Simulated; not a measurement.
# Timings for CH3BF2Se: PBE0 and RPA@r²SCAN

CH3BF2Se has 8 atoms, and is taken here with a charge of −1 and with spin multiplicity 2. A run at the RPA@r²SCAN/def2-SVP level (103 basis functions) took 13 s, on 4 threads of an Arm Neoverse V1. Every run below took under a minute.

Neighbour distances: C–Se 1.95 Å, B–Se 1.93 Å, B–F 1.32 Å, C–H 1.10 Å. Single point, run with an electronic-structure code. Settings: def2-TZVPD (238 functions); unrestricted; no search from other starts. PBE0 took 14 s on 2 threads of an Arm Neoverse V2. Result: energy −2665.68361 hartree.

Another geometry was used too. Neighbour distances: C–Se 1.80 Å, B–Se 1.78 Å, B–F 1.21 to 1.22 Å, C–H 1.00 Å. The geometry need not be a minimum. Single point, computed with an electronic-structure code. Settings: def2-SVP (103 functions); unrestricted. RPA@r²SCAN (13 frozen orbitals) took 13 s on 4 threads of an Arm Neoverse V1. Result: energy −2663.61124 hartree, correlation energy −1.19751 hartree.

The RPA@r²SCAN/def2-SVP run was launched with `dft run in.yaml --threads 4 --pin off --events-out ev --progress --plain --max-ram 10444MiB`.

Each time is the wall time of a single run on a shared host, where other jobs can slow it. The times of the program are those of a development build of December 2026. Unless noted, its times include a search for a lower state from other starts. The results hold for the settings shown, and need not be converged.
